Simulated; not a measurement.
# SnN3H6Cl: results and run times by method

SnN3H6Cl (SMILES N[NH][SnH]([NH2])[Cl]) has 11 atoms, and is taken here as neutral and with spin multiplicity 1. A run at the CCSD(T)/def2-SVP level (116 basis functions) finished in 15 s, on 2 threads of an Intel Xeon at 2.6 GHz (Ice Lake). Every run below took under a minute.

Neighbour distances include: Sn–Cl 2.38 Å, Sn–N 2.02 to 2.04 Å, N–N 1.40 Å, Sn–H 1.71 Å. Single points, computed with an electronic-structure code. Settings: core potential. Each one ran with 2 threads of an Intel Xeon at 2.6 GHz (Ice Lake).
- MP2 (def2-TZVPP, 269 functions; 12 frozen orbitals): 7.8 s; energy −840.94447 hartree, correlation energy −1.15983 hartree
- CCSD(T) (def2-SVP, 116 functions; 12 frozen orbitals): 15 s; energy −840.23850 hartree, correlation energy −0.83043 hartree

No ratio is drawn from the two times, since the runs differ in settings.

Another geometry was used too. Neighbour distances include: Sn–Cl 2.36 Å, Sn–N 2.06 to 2.20 Å, N–N 1.38 Å, Sn–H 1.79 Å. Single point, run with an electronic-structure code. Settings: def2-SVP (116 functions); no search from other starts; core potential. r²SCAN-D4 took 1.9 s on 2 threads of an Intel Xeon at 2.6 GHz (Ice Lake). Result: energy −842.03886 hartree, HOMO–LUMO gap 3.13 eV.

The CCSD(T)/def2-SVP run was launched with `dft run input.yaml --threads 2 --pin off --max-ram 5220MiB --events-out events.jsonl --progress --plain --runs-dir runs`.

Times are wall-clock times, each measured once on a host shared with other jobs, which makes it rough. The program was a development build of December 2026, and later builds may differ in speed. Unless noted, its times include a search for a lower state from other starts. The results hold for the settings shown, and need not be converged.
